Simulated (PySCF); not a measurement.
# The cost of calculations on CH5Cl2Ga2N

CH5Cl2Ga2N (SMILES C=[N][GaH-]1[Cl+][GaH2-][Cl+]1) has 11 atoms, and is taken here as neutral and with spin multiplicity 1. An NMR calculation at the PBE0/pcSseg-1 level (189 basis functions) took 50 s in PySCF, on 1 thread of an Arm Neoverse N1.

Neighbour distances include: Ga–Cl 2.27 to 2.29 Å, Ga–N 1.85 Å, C–N 1.26 Å, Ga–H 1.55 Å. NMR calculations with field gradients, computed with PySCF 2.14.0 (with in-house routines). Settings: density fitting. Hardware for each run: 1 thread of an Arm Neoverse N1.
- PBE0 (pcSseg-1, 189 functions): 50 s; mean C shielding 10.1 ppm, mean H shielding 24.59 ppm, HOMO–LUMO gap 5.31 eV
- ωB97X (aug-cc-pVDZ, 217 functions): 1.7 min; mean C shielding 30.9 ppm, mean H shielding 24.56 ppm, HOMO–LUMO gap 9.57 eV

No cost ratio is given, since the runs differ in settings.

Times are wall-clock times, each measured once on a shared host, where other jobs can slow it. The results hold for the settings shown, and need not be converged.
